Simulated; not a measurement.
# Ca32S31Cl: results and run times by method

The system is a supercell of composition Ca32S31Cl with a charge of −1 per cell. A run at the HSE06 level (64 atoms, 1×1×1 shifted k mesh) took 55 s, on one NVIDIA GB200 GPU and 8 threads of an Arm Neoverse V2. Every run below took under a minute.

Cell: 64 atoms, edges of 11.266 Å, angles of 90°, 22.34 Å³ per atom. Single point with forces, populations and analysis of states, run with an electronic-structure code. Settings: plane waves to 420 eV with PAW; a 1×1×1 shifted k mesh; spin-polarised; symmetry off. HSE06 took 55 s on one NVIDIA GB200 GPU and 8 threads of an Arm Neoverse V2. Result: largest force 0.024 eV/Å.

At one k point in this cell, the results of HSE06 may be off.

Starting cell: 64 atoms, edges of 11.266 Å, angles of 90°, 22.34 Å³ per atom. Its atoms' positions may differ from those above. Relaxation of the atoms, run with an electronic-structure code. Further output: populations. Settings: plane waves to 420 eV with PAW; a 1×1×1 shifted k mesh; no spin polarisation; symmetry off. PBEsol took 3.4 s on one NVIDIA GB200 GPU and 8 threads of an Arm Neoverse V2. Result: no gap.

The HSE06 run was launched with `dft run in.yaml --threads 8 --pin off --max-ram 118750MiB --runs-dir r --events-out ev --progress --plain --backend cuda --devices 0, --max-vram 170GiB`.

Each time is the wall time of a single run on a shared host, where other jobs can slow it. Other jobs may have used the GPU too. The times of the program are those of a development build of December 2026. With spin, its times can include a search for a lower state. The 1×1×1 mesh is coarse, and a denser one would cost more. Results belong to these settings; their convergence is not shown here.
